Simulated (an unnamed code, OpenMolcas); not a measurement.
# The cost of calculations on CH6B2

CH6B2 (SMILES BBC) has 9 atoms, and is taken here as neutral and with spin multiplicity 1. A run at the CCSD(T)/def2-TZVPP level (177 basis functions) needed 21 s in the unnamed code, on 2 threads of an Arm Neoverse V1.

Neighbour distances: B–C 1.56 Å, B–B 1.64 Å, C–H 1.09 to 1.10 Å, B–H 1.20 to 1.21 Å. Single points, computed with the unnamed code. Each run used 2 threads of an Arm Neoverse V1.

| Method | Basis | Energy (hartree) | Correlation energy (hartree) | HOMO–LUMO gap (eV) | Dipole (D) | Wall time | Notes |
| --- | --- | --- | --- | --- | --- | --- | --- |
| LDA | def2-TZVPP (177 functions) | −90.38949 | – | 3.89 | – | 0.80 s |  |
| BLYP-D4 | def2-TZVPP (177 functions) | −91.34213 | – | 4.21 | – | 1.6 s |  |
| B97M-V | def2-TZVPP (177 functions) | −91.41752 | – | 4.76 | – | 6.5 s |  |
| r²SCAN-D4 | def2-TZVPP (177 functions) | −91.32533 | – | 4.80 | 0.76 | 3.3 s | also forces |
| HSE06-D4 | def2-TZVPP (177 functions) | −91.25690 | – | 5.68 | – | 1.9 s |  |
| PBE0-D4 | def2-TZVPP (177 functions) | −91.26424 | – | 6.46 | – | 1.8 s |  |
| r²SCAN0-D4 | def2-TZVPP (177 functions) | −91.32231 | – | 6.88 | – | 2.9 s |  |
| B2PLYP | def2-TZVPP (177 functions) | −91.29274 | – | – | – | 2.9 s | 3 frozen orbitals |
| MP2 | def2-SVPD (108 functions) | −90.94157 | −0.32244 | – | – | 0.70 s | 3 frozen orbitals |
| RPA@PBE | def2-TZVPP (177 functions) | −91.39922 | −0.71140 | – | – | 3.1 s | 3 frozen orbitals |
| CCSD(T) | def2-TZVPP (177 functions) | −91.15444 | −0.43806 | – | – | 21 s | 3 frozen orbitals |

At the same numerical settings on the same kind of machine, B2PLYP/def2-TZVPP took about 1.8 times as long as BLYP-D4/def2-TZVPP, RPA@PBE/def2-TZVPP about 1.9 times and CCSD(T)/def2-TZVPP about 12 times. No ratio to BLYP-D4/def2-TZVPP is drawn for r²SCAN-D4/def2-TZVPP or MP2/def2-SVPD, since the runs differ in settings.

Another geometry was used too. Neighbour distances: B–C 1.58 Å, B–B 1.62 Å, C–H 1.09 Å, B–H 1.17 to 1.18 Å. Single points with forces, computed with OpenMolcas 26.06. Hardware for each run: 1 thread of an Arm Neoverse V1.

| Method | Basis | Energy (hartree) | HOMO–LUMO gap (eV) | Dipole (D) |
| --- | --- | --- | --- | --- |
| r²SCAN | def2-TZVP (129 functions) | −91.32098 | 4.93 | 0.66 |
| HF | def2-SVP (72 functions) | −90.61540 | 13.74 | 0.45 |
| B3LYP | def2-SVP (72 functions) | −91.30208 | 6.27 | 0.65 |

The CCSD(T)/def2-TZVPP run was launched with `dft run in.yaml --threads 2 --pin off --events-out ev --progress --plain --max-ram 4352MiB`.

Times are wall-clock times, each measured once on a shared host, where other jobs can slow it. The unnamed code was a development build of December 2026, and later builds may differ in speed. Unless noted, its times include a search for a lower state from other starts. The results hold for the settings shown, and need not be converged.
